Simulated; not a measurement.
# RbCd4As3: results and run times by method

The system is a crystal of composition RbCd4As3. A run at the r²SCAN level (8 atoms, 6×6×6 k mesh) took 39 s, on 2 threads of an Arm Neoverse V2. Every run below took under five minutes.

Cell: 8 atoms, space group R-3m, edges of 12.675 Å, angles of 20.5°, 27.31 Å³ per atom. Single points with forces, stress and bands on a path, computed with an electronic-structure code. Settings: a 6×6×6 k mesh; no spin polarisation. Each run used 2 threads of an Arm Neoverse V2.
- PBE (plane waves to 420 eV with PAW): 17 s; no gap, pressure 1.5 GPa, largest force 0.190 eV/Å
- r²SCAN (plane waves to 500 eV with PAW): 39 s; no gap, pressure 0.0 GPa, largest force 0.001 eV/Å

No cost ratio is given, since the runs differ in settings.

Starting cell: 8 atoms, space group R-3m, edges of 4.518, 4.518 and 12.702 Å, angles of 79.8°, 100.2° and 120°, 27.46 Å³ per atom. Relaxation of cell and atoms, run with an electronic-structure code. Further output: DOS, populations and fields on a grid. Settings: plane waves to 500 eV with PAW; a 5×5×5 k mesh; no spin polarisation; started from an earlier run. r²SCAN took 2.2 min on 2 threads of an Arm Neoverse V2. Result: relaxed volume 27.31 Å³/atom, no gap.

The r²SCAN (single point) run was launched with `dft run input.yaml --threads 2 --pin off --max-ram 3686MiB --backend cpu --events-out ev --progress --plain --runs-dir out`.

Times are wall-clock times, each measured once on a shared host, where other jobs can slow it. The times of the program are those of a development build of December 2026. The results hold for the settings shown, and need not be converged.
